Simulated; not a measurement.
The cost of calculations on CrF

CrF has 2 atoms, and is taken here with a charge of +1 and with spin multiplicity 1. A run at the CCSDT(Q)/def2-TZVPP level (95 basis functions) needed 22 s, on one NVIDIA H100 GPU and 2 threads of an AMD EPYC 7R13 (Zen 3).

Neighbour distances: Cr–F 1.76 Å. Single points, run with an electronic-structure code. Settings: def2-TZVPP (95 functions).

Method    Energy (hartree)  Correlation energy (hartree)  Wall time  Hardware                                            Notes
LDA       −1141.09608       –                             22 s       1 thread, AMD EPYC 7R13 (Zen 3)                     unrestricted
PBE       −1143.68882       –                             30 s       1 thread, AMD EPYC 7R13 (Zen 3)                     unrestricted
r²SCAN    −1143.95362       –                             92 s       1 thread, AMD EPYC 7R13 (Zen 3)                     unrestricted; also forces
HF        −1142.51061       –                             16 s       1 thread, AMD EPYC 7R13 (Zen 3)                     unrestricted
B3LYP     −1144.03742       –                             46 s       1 thread, AMD EPYC 7R13 (Zen 3)                     unrestricted
PBE0      −1143.70671       –                             21 s       1 thread, AMD EPYC 7R13 (Zen 3)                     unrestricted; also forces
ωB97M-V   −1143.91750       –                             1.8 min    1 thread, AMD EPYC 7R13 (Zen 3)                     unrestricted; also forces
B2PLYP    −1143.69735       –                             41 s       1 thread, AMD EPYC 7R13 (Zen 3)                     10 frozen orbitals; unrestricted
RPA@PBE   −1143.04232       −0.61512                      28 s       1 thread, AMD EPYC 7R13 (Zen 3)                     10 frozen orbitals; unrestricted
CCSD(T)   −1142.81907       −0.38671                      65 s       1 thread, AMD EPYC 7R13 (Zen 3)                     10 frozen orbitals; also forces
CCSDT(Q)  −1142.82601       −0.39365                      22 s       1 × NVIDIA H100 + 2 threads, AMD EPYC 7R13 (Zen 3)  10 frozen orbitals

No ratio to PBE is drawn for the higher levels, because of different hardware or settings or searches for a lower state. ⟨S²⟩ of the unrestricted determinant reaches 2.00, against 0.00 for a pure spin state. CCSDT(Q) lies 6.94 millihartree below CCSD(T). The T1 diagnostic reaches 0.047, so coupled cluster is less dependable here than usual.

The CCSDT(Q) run was launched with:
    dft run in.yaml --threads 2 --pin off --events-out ev --progress --plain --max-ram 16896MiB --backend cuda --devices 0, --max-vram 18GiB

Times are wall-clock times, each measured once on a host shared with other jobs, which makes it rough. Other jobs may have used the GPU too. The times of the program are those of a development build of December 2026. Unless noted, its times include a search for a lower state from other starts. The results hold for the settings shown, and need not be converged.
